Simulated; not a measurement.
# Timings for Mo30AlS64: r²SCAN and HSE06

The system is a supercell of composition Mo30AlS64 with a charge of −4 per cell. A run at the HSE06 level (95 atoms, 1×1×1 shifted k mesh) finished in 1.7 min, on one NVIDIA H100 GPU and 4 threads of an AMD EPYC 7R13 (Zen 3). Every run below took under five minutes.

Cell: 95 atoms, edges of 12.489, 12.489 and 12.083 Å, angles of 90°, 90° and 120°, 17.18 Å³ per atom. Single points with forces, computed with an electronic-structure code. Settings: a 1×1×1 shifted k mesh; spin-polarised; total moment held. Hardware for each run: one NVIDIA H100 GPU and 4 threads of an AMD EPYC 7R13 (Zen 3).

| Method | Basis | Gap (eV) | Largest force (eV/Å) | Net moment (μB) | Wall time |
| --- | --- | --- | --- | --- | --- |
| r²SCAN | PAW (an earlier set), 500 eV | 0.27 | 0.230 | 1.00 | 6.6 s |
| HSE06 | PAW (an earlier set), 420 eV | – | 0.608 | – | 1.7 min |

No cost ratio is given, since the runs differ in settings. At one k point in this cell, the results of HSE06 may be off.

Times are wall-clock times, each measured once on a host shared with other jobs, which makes it rough. Other jobs may have used the GPU too. The program was a development build of December 2026, and later builds may differ in speed. With spin, its times can include a search for a lower state. Gaps lie between the cell's highest filled and lowest empty level on the k mesh. Results belong to these settings; their convergence is not shown here.
